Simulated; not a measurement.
# CH2BO2 at 2 levels of theory: results, times and hardware

CH2BO2 has 6 atoms, and is taken here with a charge of −1 and with spin multiplicity 1. A run at the r²SCAN-D4/def2-SVPD level (102 basis functions) finished in 2.4 s, on 1 thread of an Intel Xeon at 2.5 GHz (Skylake/Cascade Lake).

Neighbour distances: C–O 1.34 Å, B–O 1.52 Å, B–C 1.97 Å, B–H 1.21 Å. Single points, run with an electronic-structure code. Each run used 1 thread of an Intel Xeon at 2.5 GHz (Skylake/Cascade Lake).

| Method | Basis | Energy (hartree) | Wall time | Notes |
| --- | --- | --- | --- | --- |
| r²SCAN-D4 | def2-SVPD (102 functions) | −214.37517 | 2.4 s | no search from other starts |
| HF | STO-3G (22 functions) | −210.53341 | 0.28 s |  |

No ratio is drawn from the two times, since the runs differ in settings.

The r²SCAN-D4/def2-SVPD run was launched with `dft run input.yaml --threads 1 --pin off --max-ram 2610MiB --events-out events.jsonl --progress --plain --runs-dir runs`.

Each time is the wall time of a single run on a shared host, where other jobs can slow it. The times of the program are those of a development build of December 2026. Unless noted, its times include a search for a lower state from other starts. The results hold for the settings shown, and need not be converged.
